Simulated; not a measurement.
# Timings for CHClFNSi: PBE, CCSD(T) and more

CHClFNSi has 6 atoms, and is taken here as neutral and with spin multiplicity 1. A run at the CCSD(T)/def2-SVP level (83 basis functions) needed 4.8 s, on 1 thread of an Arm Neoverse V1.

Neighbour distances include: Si–Cl 2.04 Å, Si–F 1.61 Å, Si–N 1.74 Å, C–N 1.18 Å. Single points, run with an electronic-structure code. Settings: def2-SVP (83 functions). Each one ran with 1 thread of an Arm Neoverse V1.

| Method | Energy (hartree) | Correlation energy (hartree) | Wall time | Notes |
| --- | --- | --- | --- | --- |
| PBE | −942.15207 | – | 1.7 s |  |
| r²SCAN | −942.55037 | – | 4.2 s |  |
| HF | −940.49961 | – | 0.76 s |  |
| B3LYP | −942.73074 | – | 2.3 s |  |
| ωB97M-V | −942.61835 | – | 11 s |  |
| MP2 | −941.16424 | −0.66463 | 1.0 s | 13 frozen orbitals |
| CCSD(T) | −941.21556 | −0.71595 | 4.8 s | 13 frozen orbitals |

With matching settings and hardware, r²SCAN took about 2.5 times as long as PBE, ωB97M-V about 6.8 times and MP2 about 0.61 times. A ratio under one can come from fewer iterations or a quieter host. No ratio to PBE is drawn for CCSD(T), since the runs differ in settings. MP2 gives 93 % of the correlation energy of CCSD(T).

The CCSD(T) run was launched with `dft run job.yaml --threads 1 --pin off --max-ram 3480MiB --events-out events.jsonl --progress --plain --runs-dir runs`.

Each time is the wall time of a single run on a shared host, where other jobs can slow it. The times of the program are those of a development build of December 2026. Unless noted, its times include a search for a lower state from other starts. The results hold for the settings shown, and need not be converged.
